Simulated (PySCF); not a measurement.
# Timings for C4H7O3: M06 and M06-2X

C4H7O3 (SMILES C[CH]OCOC=O) has 14 atoms, and is taken here as neutral and with spin multiplicity 2. A run at the M06-2X/def2-TZVP level (259 basis functions) finished in 63 s in PySCF, on 1 thread of an Arm Neoverse V2.

Neighbour distances: C–O 1.19 to 1.43 Å, C–C 1.48 Å, C–H 1.08 to 1.10 Å. Single points, computed with PySCF 2.14.0 (with in-house routines). Settings: unrestricted; density fitting. Each run used 1 thread of an Arm Neoverse V2.

| Method | Basis | Energy (hartree) | Dipole (D) | Wall time |
| --- | --- | --- | --- | --- |
| M06 | def2-SVP (133 functions) | −381.73705 | 0.80 | 10 s |
| M06-2X | def2-TZVP (259 functions) | −382.23918 | 0.90 | 63 s |

No ratio is drawn from the two times, since the runs differ in settings.

Times are wall-clock times, each measured once on a host shared with other jobs, which makes it rough. The results hold for the settings shown, and need not be converged.
